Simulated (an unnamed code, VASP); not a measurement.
# BiAsCl6 at 2 levels of theory: results, times and hardware

The system is a crystal of composition BiAsCl6. A relaxation of cell and atoms at the r²SCAN+rVV10 level (8 atoms, 6×6×4 k mesh) finished in 79 min in VASP, with 1 MPI rank on an Intel Xeon (Emerald Rapids).

Starting cell: 8 atoms, space group P4/mmm, edges of 4.502, 4.502 and 7.675 Å, angles of 90°, 19.45 Å³ per atom. Relaxation of cell and atoms, run with VASP 6.6.1. Settings: plane waves to 550 eV with PAW (As, Bi_d, Cl); a 6×6×4 k mesh; no spin polarisation. r²SCAN+rVV10 took 79 min with 1 MPI rank on an Intel Xeon (Emerald Rapids). Result: relaxed volume 20.10 Å³/atom, gap 0.42 eV.

The time of r²SCAN+rVV10 includes a first relaxation with PBE, which took 13 min.

Starting cell: 8 atoms, space group P4/mmm, edges of 4.692, 4.692 and 10.447 Å, angles of 90°, 28.75 Å³ per atom. Relaxation of cell and atoms, run with the unnamed code. Settings: plane waves to 420 eV with PAW; a 4×4×2 k mesh; no spin polarisation; PBEsol. Result: relaxed volume 19.45 Å³/atom, gap 0.14 eV.

Each step of the r²SCAN+rVV10 run was launched with `mpirun -np 1 vasp_std > vasp.out`.

Each time is the wall time of a single run on a host shared with other jobs, which makes it rough. The unnamed code was a development build of December 2026. Gaps are read on the k mesh, which can miss the band edges. Results belong to these settings; their convergence is not shown here.
